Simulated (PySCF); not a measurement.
# The cost of calculations on C5H12Si

C5H12Si (SMILES CCC1CC[SiH2]1) has 18 atoms, and is taken here as neutral and with spin multiplicity 1. An NMR calculation at the B3LYP/pcSseg-1 level (169 basis functions) needed 37 s in PySCF, on 1 thread of an Arm Neoverse N1. Every run below took under a minute.

Neighbour distances: Si–C 1.89 to 1.90 Å, C–C 1.52 to 1.56 Å, Si–H 1.50 Å, C–H 1.10 to 1.11 Å. NMR calculations, computed with PySCF 2.14.0 (with in-house routines). Settings: pcSseg-1 (169 functions); density fitting. Hardware for each run: 1 thread of an Arm Neoverse N1.
- B3LYP: 37 s; mean C shielding 155.5 ppm, mean H shielding 29.52 ppm, HOMO–LUMO gap 7.77 eV
- PBE0 (continuum solvent, dimethylsulfoxide): 40 s; mean C shielding 162.6 ppm, mean H shielding 29.37 ppm, HOMO–LUMO gap 8.15 eV

No cost ratio is given, since the runs differ in settings.

Times are wall-clock times, each measured once on a shared host, where other jobs can slow it. The results hold for the settings shown, and need not be converged.
